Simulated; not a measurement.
# Al2SiH2OCl at 2 levels of theory: results, times and hardware

Al2SiH2OCl has 7 atoms, and is taken here as neutral and with spin multiplicity 2. A run at the r²SCAN-D4/def2-SVP level (96 basis functions) took 4.5 s, on 2 threads of an Intel Xeon Platinum 8259CL (Cascade Lake).

Neighbour distances include: Al–Cl 2.09 Å, Al–Si 2.45 Å, Al–O 1.66 to 1.71 Å, Si–H 1.49 Å. Single points, computed with an electronic-structure code. Settings: unrestricted. Each run used 2 threads of an Intel Xeon Platinum 8259CL (Cascade Lake).

| Method | Basis | Energy (hartree) | Wall time | Notes |
| --- | --- | --- | --- | --- |
| r²SCAN-D4 | def2-SVP (96 functions) | −1310.45553 | 4.5 s | no search from other starts |
| HF | STO-3G (43 functions) | −1293.25987 | 1.6 s |  |

No cost ratio is given, since the runs differ in settings.

The r²SCAN-D4/def2-SVP run was launched with `dft run input.yaml --threads 2 --pin off --max-ram 4350MiB --events-out events.jsonl --progress --plain --runs-dir runs`.

Each time is the wall time of a single run on a shared host, where other jobs can slow it. The times of the program are those of a development build of December 2026. Unless noted, its times include a search for a lower state from other starts. Results belong to these settings; their convergence is not shown here.
